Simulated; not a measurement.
# What PBE and CCSD(T) cost for C2H16Ge2Si7

C2H16Ge2Si7 has 27 atoms, and is taken here as neutral and with spin multiplicity 1. A run at the CCSD(T)/def2-TZVP level (458 basis functions) took 59 s, on one NVIDIA H100 GPU and 4 threads of an AMD EPYC 7R13 (Zen 3). Every run below took under a minute.

Neighbour distances include: Ge–Ge 2.45 Å, Ge–Si 2.38 Å, Ge–C 2.01 Å, Si–Si 2.35 to 2.36 Å. Single points, computed with an electronic-structure code. Hardware for each run: one NVIDIA H100 GPU and 4 threads of an AMD EPYC 7R13 (Zen 3).

| Method | Basis | Energy (hartree) | Dipole (D) | Wall time | Notes |
| --- | --- | --- | --- | --- | --- |
| LDA | def2-TZVPP | −6251.25821 | 1.64 | 5.3 s | also forces |
| PBE-D4 | def2-TZVPP | −6264.72330 | 1.73 | 5.8 s | also forces |
| B97M-V | def2-TZVPP | −6265.18395 | 1.94 | 9.4 s | also forces |
| r²SCAN-D4 | def2-TZVPP | −6266.23485 | 1.70 | 6.6 s | also forces |
| B3LYP-D4 | def2-TZVPP | −6266.76167 | 1.63 | 7.1 s | also forces |
| PBE0-D4 | def2-TZVPP | −6265.04658 | 1.67 | 5.8 s | also forces |
| ωB97M-V | def2-TZVPP | −6266.01514 | 1.57 | 11 s | also forces |
| B2PLYP | def2-TZVPP | −6264.77995 | – | 7.9 s |  |
| MP2 | def2-TZVPP | −6260.15541 | – | 6.6 s |  |
| CCSD(T) | def2-TZVP (458 functions) | −6260.30896 | – | 59 s |  |

No ratio to PBE-D4/def2-TZVPP is drawn for the higher levels, because of different settings or a GPU on a shared host.

Each time is the wall time of a single run on a host shared with other jobs, which makes it rough. Other jobs may have used the GPU too. The program was a development build of December 2026, and later builds may differ in speed. Unless noted, its times include a search for a lower state from other starts. The results hold for the settings shown, and need not be converged.
